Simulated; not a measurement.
# Timings for AlBH3OClF2: PBE and PBE0

AlBH3OClF2 has 9 atoms, and is taken here as neutral and with spin multiplicity 1. A geometry optimisation at the PBE0-D4/6-31G* level (104 basis functions) finished in 2.0 min, on 2 threads of an Arm Neoverse V1. Every run below took under five minutes.

Neighbour distances at the start include: B–Cl 1.78 Å, Al–O 1.74 Å, B–F 1.30 to 1.32 Å, Al–H 1.58 to 1.59 Å. No bond of normal length joins BClF2 and AlH3O, which come within 2.13 Å. Geometry optimisation, run with an electronic-structure code. Settings: 6-31G* (104 functions). PBE0-D4 took 2.0 min on 2 threads of an Arm Neoverse V1. Result: energy −1003.83486 hartree, dipole 4.51 D.

Neighbour distances at the start include: B–Cl 1.82 Å, Al–O 1.79 Å, B–F 1.32 to 1.37 Å, Al–H 1.59 to 1.60 Å. No bond of normal length joins BClF2 and AlH3O, which come within 2.39 Å. Geometry optimisation, computed with an electronic-structure code. Settings: cc-pVDZ (107 functions). PBE took 33 s on 2 threads of an Intel Xeon at 2.6 GHz (Ice Lake). Result: energy −1003.80196 hartree, dipole 2.86 D.

The PBE0-D4/6-31G* run was launched with `dft run input.yaml --threads 2 --pin off --max-ram 3072MiB --backend cpu --events-out ev --progress --plain --runs-dir out`.

Each time is the wall time of a single run on a host shared with other jobs, which makes it rough. The times of the program are those of a development build of December 2026. Unless noted, its times include a search for a lower state from other starts. The results hold for the settings shown, and need not be converged.
